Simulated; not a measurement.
# How long does CCSDTQ take for CH2Ga?

CH2Ga has 4 atoms, and is taken here with a charge of +1 and with spin multiplicity 3, which need not be its ground state. A run at the CCSDTQ/cc-pVDZ level (51 basis functions) needed 37 s, on one NVIDIA H100 GPU and 2 threads of an AMD EPYC 7R13 (Zen 3). Every run below took under a minute.

Neighbour distances: Ga–C 1.95 Å, Ga–H 1.56 Å. Single points, computed with an electronic-structure code. Settings: unrestricted.

| Method | Basis | Energy (hartree) | Correlation energy (hartree) | Wall time | Hardware | Notes |
| --- | --- | --- | --- | --- | --- | --- |
| PBE | cc-pVTZ (101 functions) | −1963.29332 | – | 2.3 s | 1 × NVIDIA H100 + 2 threads, AMD EPYC 7R13 (Zen 3) |  |
| r²SCAN | cc-pVTZ (101 functions) | −1963.61147 | – | 2.5 s | 1 × NVIDIA H100 + 2 threads, AMD EPYC 7R13 (Zen 3) |  |
| HF | cc-pVTZ (101 functions) | −1961.84731 | – | 9.0 s | 1 thread, AMD EPYC 7R13 (Zen 3) |  |
| B3LYP | cc-pVTZ (101 functions) | −1963.69613 | – | 1.5 s | 1 × NVIDIA H100 + 2 threads, AMD EPYC 7R13 (Zen 3) |  |
| PBE0 | cc-pVTZ (101 functions) | −1963.33613 | – | 1.7 s | 1 × NVIDIA H100 + 2 threads, AMD EPYC 7R13 (Zen 3) |  |
| ωB97M-V | cc-pVTZ (101 functions) | −1963.51470 | – | 2.4 s | 1 × NVIDIA H100 + 2 threads, AMD EPYC 7R13 (Zen 3) |  |
| B2PLYP | cc-pVTZ (101 functions) | −1963.19007 | – | 1.9 s | 1 × NVIDIA H100 + 2 threads, AMD EPYC 7R13 (Zen 3) | 15 frozen orbitals |
| RPA@PBE | cc-pVTZ (101 functions) | −1962.13361 | −0.34558 | 3.2 s | 1 × NVIDIA H100 + 2 threads, AMD EPYC 7R13 (Zen 3) | 15 frozen orbitals |
| CCSD(T) | cc-pVTZ (101 functions) | −1962.02123 | −0.17389 | 4.0 s | 1 × NVIDIA H100 + 2 threads, AMD EPYC 7R13 (Zen 3) | 15 frozen orbitals |
| CCSDT(Q) | cc-pVTZ (101 functions) | −1962.02330 | −0.17596 | 9.5 s | 1 × NVIDIA H100 + 2 threads, AMD EPYC 7R13 (Zen 3) | 15 frozen orbitals |
| CCSDTQ | cc-pVDZ (51 functions) | −1961.91825 | −0.15112 | 37 s | 1 × NVIDIA H100 + 2 threads, AMD EPYC 7R13 (Zen 3) | 15 frozen orbitals |

No ratio to PBE/cc-pVTZ is drawn for the higher levels, because of different settings or searches for a lower state. CCSDT(Q)/cc-pVTZ lies 2.07 millihartree below CCSD(T)/cc-pVTZ.

The CCSDTQ/cc-pVDZ run was launched with `dft run in.yaml --threads 2 --pin off --events-out ev --progress --plain --max-ram 24576MiB --backend cuda --devices 0, --max-vram 18GiB`.

Times are wall-clock times, each measured once on a host shared with other jobs, which makes it rough. Other jobs may have used the GPU too. The times of the program are those of a development build of December 2026. Unless noted, its times include a search for a lower state from other starts. The results hold for the settings shown, and need not be converged.
